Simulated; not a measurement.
# How long does CCSD(T) take for N2H5?

N2H5 has 7 atoms, and is taken here as neutral and with spin multiplicity 2. A run at the CCSD(T)/def2-TZVPP level (132 basis functions) finished in 20 s, on 2 threads of an Arm Neoverse V2.

Neighbour distances: N–H 1.01 to 1.03 Å. No bond of normal length joins NH3 and NH2, which come within 2.27 Å. The geometry need not be a minimum. Single points, run with an electronic-structure code. Settings: unrestricted. Hardware for each run: 2 threads of an Arm Neoverse V2.

| Method | Basis | Energy (hartree) | Correlation energy (hartree) | Wall time | Notes |
| --- | --- | --- | --- | --- | --- |
| LDA | def2-TZVPP (132 functions) | −111.52579 | – | 0.80 s |  |
| PBE-D4 | def2-TZVPP (132 functions) | −112.34697 | – | 1.2 s |  |
| B97M-V | def2-TZVPP (132 functions) | −112.46698 | – | 4.2 s |  |
| r²SCAN-D4 | def2-TZVPP (132 functions) | −112.42501 | – | 2.5 s |  |
| HF | STO-3G (15 functions) | −110.29509 | – | 0.05 s |  |
| B3LYP-D4 | def2-TZVPP (132 functions) | −112.50063 | – | 1.2 s |  |
| PBE0-D4 | def2-TZVPP (132 functions) | −112.35745 | – | 1.2 s |  |
| ωB97M-V | def2-TZVPP (132 functions) | −112.42951 | – | 3.7 s |  |
| PBE-QIDH | def2-TZVPP (132 functions) | −112.34115 | – | 2.0 s | 2 frozen orbitals |
| MP2 | def2-QZVPP (264 functions) | −112.26952 | −0.45180 | 4.5 s | 2 frozen orbitals |
| RPA@PBE | def2-TZVPP (132 functions) | −112.50674 | −0.71279 | 3.2 s | 2 frozen orbitals |
| CCSD(T) | def2-TZVPP (132 functions) | −112.27579 | −0.46413 | 20 s | 2 frozen orbitals |

No ratio to PBE-D4/def2-TZVPP is drawn for the higher levels, because of different settings or searches for a lower state.

The CCSD(T)/def2-TZVPP run was launched with `dft run in.yaml --threads 2 --pin off --events-out ev --progress --plain --max-ram 4352MiB`.

Each time is the wall time of a single run on a host shared with other jobs, which makes it rough. The times of the program are those of a development build of December 2026. Unless noted, its times include a search for a lower state from other starts. Results belong to these settings; their convergence is not shown here.
